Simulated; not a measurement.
# C2H3FOS at 3 levels of theory: results, times and hardware

C2H3FOS (SMILES FC1OC1S) has 8 atoms, and is taken here as neutral and with spin multiplicity 1. A run at the CCSD(T)/def2-SVP level (89 basis functions) finished in 13 s, on 2 threads of an Intel Xeon at 2.5 GHz (Skylake/Cascade Lake). Every run below took under a minute.

Neighbour distances include: C–S 1.78 Å, C–F 1.36 Å, C–O 1.38 to 1.45 Å, C–C 1.46 Å. Single points, run with an electronic-structure code. Each one ran with 2 threads of an Intel Xeon at 2.5 GHz (Skylake/Cascade Lake).

| Method | Basis | Energy (hartree) | Correlation energy (hartree) | Wall time | Notes |
| --- | --- | --- | --- | --- | --- |
| MP2 | def2-TZVPP (208 functions) | −650.35869 | −0.98418 | 13 s | 9 frozen orbitals |
| CCSD(T) | def2-SVP (89 functions) | −649.75257 | −0.82408 | 13 s | 9 frozen orbitals |

No ratio is drawn from the two times, since the runs differ in settings.

Another geometry was used too. Neighbour distances include: C–S 1.79 Å, C–F 1.35 Å, C–O 1.37 to 1.40 Å, C–C 1.46 Å. Single point, computed with an electronic-structure code. Settings: def2-SVP (89 functions); no search from other starts. r²SCAN-D4 took 3.3 s on 2 threads of an Intel Xeon at 2.5 GHz (Skylake/Cascade Lake). Result: energy −650.75619 hartree, HOMO–LUMO gap 6.37 eV.

The CCSD(T)/def2-SVP run was launched with `dft run input.yaml --threads 2 --pin off --max-ram 5220MiB --events-out events.jsonl --progress --plain --runs-dir runs`.

Each time is the wall time of a single run on a shared host, where other jobs can slow it. The times of the program are those of a development build of December 2026. Unless noted, its times include a search for a lower state from other starts. The results hold for the settings shown, and need not be converged.
